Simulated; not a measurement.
# What PBE and CCSD(T) cost for CH5AgN

CH5AgN (SMILES CN.[Ag+]) has 8 atoms, and is taken here with a charge of +1 and with spin multiplicity 1. A run at the CCSD(T)/def2-TZVPPD level (215 basis functions) finished in 2.9 min, on 4 threads of an Arm Neoverse N1. Every run below took under five minutes.

Neighbour distances: C–N 1.48 Å, N–H 1.02 Å, C–H 1.09 Å. No bond of normal length joins Ag and CH5N, which come within 4.32 Å. Single points, run with an electronic-structure code. Settings: def2-TZVPPD (215 functions); core potential. Hardware for each run: 4 threads of an Arm Neoverse N1.
- PBE-D4: 4.0 s; energy −242.49029 hartree
- r²SCAN-D4: 10 s; energy −242.58833 hartree
- B3LYP-D4: 4.2 s; energy −242.66754 hartree
- PBE0-D4: 3.0 s; energy −242.48557 hartree, HOMO–LUMO gap 1.55 eV
- ωB97M-V: 11 s; energy −242.48792 hartree
- CCSD(T) (2 frozen orbitals): 2.9 min; energy −242.20538 hartree, correlation energy −1.05077 hartree

At the same numerical settings on the same kind of machine, r²SCAN-D4 took about 2.5 times as long as PBE-D4, ωB97M-V about 2.6 times and CCSD(T) about 44 times.

The CCSD(T) run was launched with `dft run in.yaml --threads 4 --pin off --events-out ev --progress --plain --max-ram 9574MiB`.

Each time is the wall time of a single run on a host shared with other jobs, which makes it rough. The program was a development build of December 2026, and later builds may differ in speed. Unless noted, its times include a search for a lower state from other starts. The results hold for the settings shown, and need not be converged.
